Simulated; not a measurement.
# How long does CCSD(T) take for C4H7FOS?

C4H7FOS (SMILES FC1CCC(S)O1) has 14 atoms, and is taken here as neutral and with spin multiplicity 1. A run at the CCSD(T)/def2-SVP level (137 basis functions) finished in 53 s, on 2 threads of an Arm Neoverse V1. Every run below took under a minute.

Neighbour distances include: C–S 1.85 Å, C–F 1.39 Å, C–O 1.39 to 1.42 Å, C–C 1.52 to 1.54 Å. Single points, run with an electronic-structure code. Hardware for each run: 2 threads of an Arm Neoverse V1.

| Method | Basis | Energy (hartree) | Correlation energy (hartree) | HOMO–LUMO gap (eV) | Dipole (D) | Wall time | Notes |
| --- | --- | --- | --- | --- | --- | --- | --- |
| PBE0 | def2-SVPD (209 functions) | −729.05840 | – | 7.30 | 1.32 | 11 s | also forces |
| MP2 | def2-TZVPP (326 functions) | −728.84990 | −1.32901 | – | – | 17 s | 11 frozen orbitals |
| CCSD(T) | def2-SVP (137 functions) | −728.13444 | −1.13940 | – | – | 53 s | 11 frozen orbitals |

No ratio to PBE0/def2-SVPD is drawn for MP2/def2-TZVPP or CCSD(T)/def2-SVP, since the runs differ in settings.

Another geometry was used too. Neighbour distances include: C–S 1.85 Å, C–F 1.38 Å, C–O 1.38 to 1.41 Å, C–C 1.53 Å. Single point, computed with an electronic-structure code. Settings: def2-SVP (137 functions); no search from other starts. r²SCAN-D4 took 3.3 s on 2 threads of an Arm Neoverse V1. Result: energy −729.32285 hartree, HOMO–LUMO gap 6.07 eV.

The CCSD(T)/def2-SVP run was launched with `dft run input.yaml --threads 2 --pin off --max-ram 5220MiB --events-out events.jsonl --progress --plain --runs-dir runs`.

Each time is the wall time of a single run on a shared host, where other jobs can slow it. The times of the program are those of a development build of December 2026. Unless noted, its times include a search for a lower state from other starts. The results hold for the settings shown, and need not be converged.
